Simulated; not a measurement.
# How long does HSE06 take for Mg32O31Cl?

The system is a supercell of composition Mg32O31Cl with a charge of +1 per cell. A run at the HSE06 level (64 atoms, 1×1×1 shifted k mesh) needed 20 s, on one NVIDIA H100 GPU and 2 threads of an AMD EPYC 7R13 (Zen 3). Every run below took under a minute.

Cell: 64 atoms, edges of 8.429 Å, angles of 90°, 9.36 Å³ per atom. Single point with forces, populations and analysis of states, computed with an electronic-structure code. Settings: plane waves to 420 eV with PAW; a 1×1×1 shifted k mesh; no spin polarisation; symmetry off. HSE06 took 20 s on one NVIDIA H100 GPU and 2 threads of an AMD EPYC 7R13 (Zen 3). Result: gap 7.61 eV, largest force 0.077 eV/Å.

Starting cell: 64 atoms, edges of 8.429 Å, angles of 90°, 9.36 Å³ per atom. Its atoms' positions may differ from those above. Relaxation of the atoms, run with an electronic-structure code. Further output: populations. Settings: plane waves to 420 eV with PAW; a 1×1×1 shifted k mesh; no spin polarisation; symmetry off. PBEsol took 7.8 s on one NVIDIA H100 GPU and 2 threads of an AMD EPYC 7R13 (Zen 3). Result: gap 5.73 eV.

The HSE06 run was launched with `dft run in.yaml --threads 2 --pin off --max-ram 20900MiB --runs-dir r --events-out ev --progress --plain --backend cuda --devices 0, --max-vram 18GiB`.

Each time is the wall time of a single run on a shared host, where other jobs can slow it. Other jobs may have used the GPU too. The times of the program are those of a development build of December 2026. Gaps lie between the cell's highest filled and lowest empty level on the k mesh. The 1×1×1 mesh is coarse, and a denser one would cost more. The results hold for the settings shown, and need not be converged.
